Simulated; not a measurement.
# K3RuO3 at 2 levels of theory: results, times and hardware

The system is a crystal of composition K3RuO3. A run at the r²SCAN level (14 atoms, 6×6×6 k mesh) finished in 4.2 min, on 1 thread of an Intel Xeon 6975P-C (Granite Rapids). Every run below took under five minutes.

Cell: 14 atoms, space group Cmcm, edges of 7.265, 7.265 and 5.580 Å, angles of 90°, 90° and 100.5°, 20.68 Å³ per atom. Single points with populations, run with an electronic-structure code. Settings: a 6×6×6 k mesh; spin-polarised. Each one ran with 1 thread of an Intel Xeon 6975P-C (Granite Rapids).
- PBE (plane waves to 420 eV with PAW; started from an earlier run; also analysis of states): 87 s; gap 0.36 eV, net moment 2.00 μB
- r²SCAN (plane waves to 500 eV with PAW; also forces and stress): 4.2 min; gap 0.85 eV, pressure −1.9 GPa, largest force 0.220 eV/Å, net moment 2.00 μB

No ratio is drawn from the two times, since the runs differ in settings.

The r²SCAN run was launched with `dft run input.yaml --threads 1 --pin off --max-ram 2560MiB --backend cpu --events-out ev --progress --plain --runs-dir out`.

Each time is the wall time of a single run on a host shared with other jobs, which makes it rough. The program was a development build of December 2026, and later builds may differ in speed. With spin, its times can include a search for a lower state. Gaps are read on the k mesh, which can miss the band edges. Some runs may not have reached the lowest state. The results hold for the settings shown, and need not be converged.
